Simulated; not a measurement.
# Si2HO2ClF: results and run times by method

Si2HO2ClF (SMILES O=[Si](F)O[SiH]Cl) has 7 atoms, and is taken here as neutral and with spin multiplicity 2. A run at the r²SCAN-D4/def2-SVP level (101 basis functions) took 2.3 s, on 2 threads of an Intel Xeon Platinum 8488C (Sapphire Rapids). Every run below took under ten seconds.

Neighbour distances: Si–Cl 2.01 Å, Si–F 1.59 Å, Si–O 1.50 to 1.64 Å, Si–H 1.45 Å. Single points, run with an electronic-structure code. Settings: unrestricted. Hardware for each run: 2 threads of an Intel Xeon Platinum 8488C (Sapphire Rapids).

| Method | Basis | Energy (hartree) | Wall time | Notes |
| --- | --- | --- | --- | --- |
| r²SCAN-D4 | def2-SVP (101 functions) | −1289.50272 | 2.3 s | no search from other starts |
| HF | STO-3G (43 functions) | −1272.09734 | 0.63 s |  |

No cost ratio is given, since the runs differ in settings.

The r²SCAN-D4/def2-SVP run was launched with `dft run input.yaml --threads 2 --pin off --max-ram 4350MiB --events-out events.jsonl --progress --plain --runs-dir runs`.

Each time is the wall time of a single run on a host shared with other jobs, which makes it rough. The times of the program are those of a development build of December 2026. Unless noted, its times include a search for a lower state from other starts. Results belong to these settings; their convergence is not shown here.
